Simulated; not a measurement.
# What r²SCAN and HSE06 cost for Ga8P7N

The system is a periodic cell of composition Ga8P7N. A run at the HSE06 level (64 atoms, 1×1×1 k mesh) took 20 s, on one NVIDIA GB200 GPU and 8 threads of an Arm Neoverse V2. Every run below took under a minute.

Cell: 64 atoms, space group Cm, edges of 10.640 Å, angles of 90°, 18.82 Å³ per atom. Single points with forces, populations and analysis of states, run with an electronic-structure code. Settings: a 1×1×1 k mesh; no spin polarisation. Hardware for each run: one NVIDIA GB200 GPU and 8 threads of an Arm Neoverse V2.
- r²SCAN (plane waves to 500 eV with PAW): 3.6 s; gap 0.86 eV, largest force 0.094 eV/Å
- HSE06 (plane waves to 420 eV with PAW): 20 s; gap 1.39 eV, largest force 0.073 eV/Å

No ratio is drawn from the two times, since the runs differ in settings.

The HSE06 run was launched with `dft run in.yaml --threads 8 --pin off --max-ram 118750MiB --runs-dir r --events-out ev --progress --plain --backend cuda --devices 0, --max-vram 170GiB`.

Each time is the wall time of a single run on a host shared with other jobs, which makes it rough. Other jobs may have used the GPU too. The program was a development build of December 2026, and later builds may differ in speed. Gaps are read on the k mesh, which can miss the band edges. The results hold for the settings shown, and need not be converged.
